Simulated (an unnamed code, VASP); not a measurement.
# What HSE06 cost for Mg5Cd3O8

The system is a periodic cell of composition Mg5Cd3O8. A run at the HSE06 level (64 atoms, 1×1×1 k mesh) took 3.4 min in the unnamed code, on 7 threads of an Arm Neoverse V2.

Cell: 64 atoms, space group P1, edges of 8.861 Å, angles of 90°, 10.87 Å³ per atom. Single points with forces, populations and analysis of states, computed with the unnamed code. Settings: a 1×1×1 k mesh; no spin polarisation. Hardware for each run: 7 threads of an Arm Neoverse V2.
- r²SCAN (plane waves to 500 eV with PAW): 23 s; gap 1.66 eV, largest force 0.112 eV/Å
- HSE06 (plane waves to 420 eV with PAW): 3.4 min; gap 2.53 eV, largest force 0.164 eV/Å

No cost ratio is given, since the runs differ in settings.

The cell is the same as above. Single points with forces and stress, computed with VASP 6.6.1. Settings: plane waves to 520 eV with PAW (Cd, Mg, O); no spin polarisation.
- PBEsol (1×1×1 shifted mesh; symmetry off): gap 2.27 eV, pressure 0.6 GPa, largest force 0.135 eV/Å
- r²SCAN (1×1×1 mesh): gap 1.63 eV, pressure 0.6 GPa, largest force 0.211 eV/Å

r²SCAN includes a first step with PBE.

Each step of the r²SCAN (VASP) run was launched with `mpirun -np 1 vasp_gam > vasp.out`.

Each time is the wall time of a single run on a host shared with other jobs, which makes it rough. The unnamed code was a development build of December 2026, and later builds may differ in speed. Gaps are read on the k mesh, which can miss the band edges. The 1×1×1 mesh is coarse, and a denser one would cost more. The results hold for the settings shown, and need not be converged.
